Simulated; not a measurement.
# The cost of calculations on WNH3SO2

WNH3SO2 (SMILES [NH2][W](=[O])([OH])=[S]) has 8 atoms, and is taken here as neutral and with spin multiplicity 3, which need not be its ground state. A run at the CCSD(T)/def2-SVP level (107 basis functions) finished in 1.8 min, on 2 threads of an Arm Neoverse V1. Every run below took under five minutes.

Neighbour distances include: W–S 2.31 Å, W–O 1.70 to 1.89 Å, W–N 1.98 Å, O–H 0.96 Å. Single points, computed with an electronic-structure code. Settings: unrestricted; core potential. Each run used 2 threads of an Arm Neoverse V1.
- MP2 (def2-TZVPP, 233 functions; 8 frozen orbitals): 31 s; energy −671.36723 hartree, correlation energy −1.32092 hartree
- CCSD(T) (def2-SVP, 107 functions; 8 frozen orbitals): 1.8 min; energy −670.65361 hartree, correlation energy −1.03802 hartree

No ratio is drawn from the two times, since the runs differ in settings.

Another geometry was used too. Neighbour distances include: W–S 2.15 Å, W–O 1.70 to 1.88 Å, W–N 1.93 Å, O–H 0.96 Å. Single point, run with an electronic-structure code. Settings: def2-TZVPD (233 functions); unrestricted; core potential. PBE0 took 59 s on 2 threads of an Arm Neoverse V1. Result: energy −672.10316 hartree.

The CCSD(T)/def2-SVP run was launched with `dft run input.yaml --threads 2 --pin off --max-ram 5220MiB --events-out events.jsonl --progress --plain --runs-dir runs`.

Times are wall-clock times, each measured once on a shared host, where other jobs can slow it. The times of the program are those of a development build of December 2026. Unless noted, its times include a search for a lower state from other starts. Results belong to these settings; their convergence is not shown here.
